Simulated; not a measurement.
# SiN2H7 at 3 levels of theory: results, times and hardware

SiN2H7 (SMILES [NH3+][SiH-][NH3+]) has 10 atoms, and is taken here with a charge of +1 and with spin multiplicity 1. A run at the CCSD(T)/def2-TZVP level (141 basis functions) finished in 44 s, on 1 thread of an AMD EPYC (Zen 3). Every run below took under a minute.

Neighbour distances: Si–N 2.05 Å, Si–H 1.52 Å, N–H 1.03 Å. Single points, computed with an electronic-structure code. Each run used 1 thread of an AMD EPYC (Zen 3).

| Method | Basis | Energy (hartree) | Correlation energy (hartree) | HOMO–LUMO gap (eV) | Wall time | Notes |
| --- | --- | --- | --- | --- | --- | --- |
| PBE0 | def2-TZVPD (180 functions) | −402.78065 | – | 5.81 | 14 s | also forces |
| CCSD(T) | def2-TZVP (141 functions) | −402.35465 | −0.60324 | – | 44 s | 7 frozen orbitals |

No ratio is drawn from the two times, since the runs differ in settings.

Another geometry was used too. Neighbour distances: Si–N 2.07 Å, Si–H 1.48 Å, N–H 1.02 Å. Single point, computed with an electronic-structure code. Settings: def2-SVP (81 functions); no search from other starts. r²SCAN-D4 took 4.2 s on 1 thread of an AMD EPYC (Zen 3). Result: energy −402.70609 hartree, HOMO–LUMO gap 4.45 eV.

The CCSD(T)/def2-TZVP run was launched with `dft run input.yaml --threads 1 --pin off --max-ram 2610MiB --events-out events.jsonl --progress --plain --runs-dir runs`.

Times are wall-clock times, each measured once on a shared host, where other jobs can slow it. The program was a development build of December 2026, and later builds may differ in speed. Unless noted, its times include a search for a lower state from other starts. The results hold for the settings shown, and need not be converged.
